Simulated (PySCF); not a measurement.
# The cost of calculations on B3NH4Cl2

B3NH4Cl2 (SMILES BNBB(Cl)Cl) has 10 atoms, and is taken here as neutral and with spin multiplicity 1. An NMR calculation at the B3LYP/pcSseg-2 level (286 basis functions) took 64 s in PySCF, on 1 thread of an Arm Neoverse N1. Every run below took under five minutes.

Neighbour distances include: B–Cl 1.75 to 1.76 Å, B–N 1.42 Å, B–B 1.70 Å, N–H 1.02 Å. NMR calculations, run with PySCF 2.14.0 (with in-house routines). Settings: pcSseg-2 (286 functions); density fitting. Hardware for each run: 1 thread of an Arm Neoverse N1.

| Method | Mean H shielding (ppm) | HOMO–LUMO gap (eV) | Wall time |
| --- | --- | --- | --- |
| OPBE | 24.94 | 4.39 | 76 s |
| PBE | 24.86 | 4.25 | 75 s |
| B3LYP | 25.37 | 6.17 | 64 s |
| LC-ωPBE | 25.19 | 11.57 | 1.7 min |
| PBE0 | 25.10 | 6.57 | 64 s |

With matching settings and hardware, PBE0 took about 0.86 times as long as PBE. A ratio under one can come from fewer iterations or a quieter host.

Times are wall-clock times, each measured once on a shared host, where other jobs can slow it. The results hold for the settings shown, and need not be converged.
